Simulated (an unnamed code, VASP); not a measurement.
Timings for I2: PBE, HSE06 and more

The system is I2 in a periodic box. A run at the HSE06-D3(BJ) level (2 atoms, 1×1×1 k mesh) finished in 23 s in the unnamed code, on one NVIDIA H100 GPU and 2 threads of an AMD EPYC 7R13 (Zen 3).

Cell: 2 atoms, edges of 12.980, 13.480 and 13.980 Å, angles of 90°. Single points, computed with the unnamed code. Settings: a 1×1×1 k mesh; no spin polarisation. Hardware for each run: one NVIDIA H100 GPU and 2 threads of an AMD EPYC 7R13 (Zen 3).

Method         Basis        Gap (eV)  Largest force (eV/Å)  Wall time  Notes
PBE            PAW, 420 eV  1.80      0.025                 11 s       also forces
revPBE-D3(BJ)  PAW, 420 eV  1.83      0.083                 13 s       also forces
r²SCAN         PAW, 500 eV  2.11      0.182                 16 s       also forces
HSE06-D3(BJ)   PAW, 420 eV  2.91      –                     23 s

No ratio to PBE is drawn for r²SCAN or HSE06-D3(BJ), since the runs differ in settings. From PBE to HSE06-D3(BJ) the gap goes from 1.80 to 2.91 eV.

The cell is the same as above. Single points with forces and stress, run with VASP 6.6.1. Settings: a 1×1×1 k mesh; no spin polarisation.

Method        Basis            Gap (eV)  Largest force (eV/Å)  Hardware                                                 Notes
PBE           PAW (I), 400 eV  1.81      0.036                 1 MPI rank, Intel Xeon Platinum 8481C (Sapphire Rapids)
r²SCAN        PAW (I), 440 eV  2.10      0.201                 1 MPI rank, Intel Xeon Platinum 8481C (Sapphire Rapids)  also fields on a grid
HSE06-D3(BJ)  PAW (I), 400 eV  2.92      0.425                 1 MPI rank, Intel Xeon (Emerald Rapids)                  also fields on a grid

The gap is 1.11 eV wider with HSE06-D3(BJ) than with PBE.

Each step of the HSE06-D3(BJ) (VASP) run was launched with:
    mpirun -np 1 vasp_gam > vasp.out

Times are wall-clock times, each measured once on a host shared with other jobs, which makes it rough. Other jobs may have used the GPU too. The times of the unnamed code are those of a development build of December 2026. Gaps lie between the cell's highest filled and lowest empty level on the k mesh. Results belong to these settings; their convergence is not shown here.
